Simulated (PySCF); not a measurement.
# How long does PBE0 take for C4H4BCl2O?

C4H4BCl2O (SMILES Cl[BH-](Cl)c1ccco1) has 12 atoms, and is taken here with a charge of −1 and with spin multiplicity 1. An NMR calculation at the PBE0/pcSseg-1 level (170 basis functions) took 14 s in PySCF, on 1 thread of an Arm Neoverse V2.

Neighbour distances include: B–Cl 1.90 to 1.91 Å, C–O 1.35 to 1.37 Å, C–C 1.37 to 1.43 Å, B–C 1.59 Å. NMR calculation, computed with PySCF 2.14.0 (with in-house routines). Settings: pcSseg-1 (170 functions); density fitting. PBE0 took 14 s on 1 thread of an Arm Neoverse V2. Result: mean C shielding 47.0 ppm, mean H shielding 25.40 ppm, HOMO–LUMO gap 6.53 eV.

The geometry is the same as above. Single point, computed with PySCF 2.14.0 (with in-house routines). Settings: ma-def2-SVP (172 functions); density fitting. ωB97X-D3(BJ) took 7.9 s on 1 thread of an Arm Neoverse V2. Result: energy −1175.11719 hartree, HOMO–LUMO gap 9.20 eV.

Each time is the wall time of a single run on a shared host, where other jobs can slow it. Results belong to these settings; their convergence is not shown here.
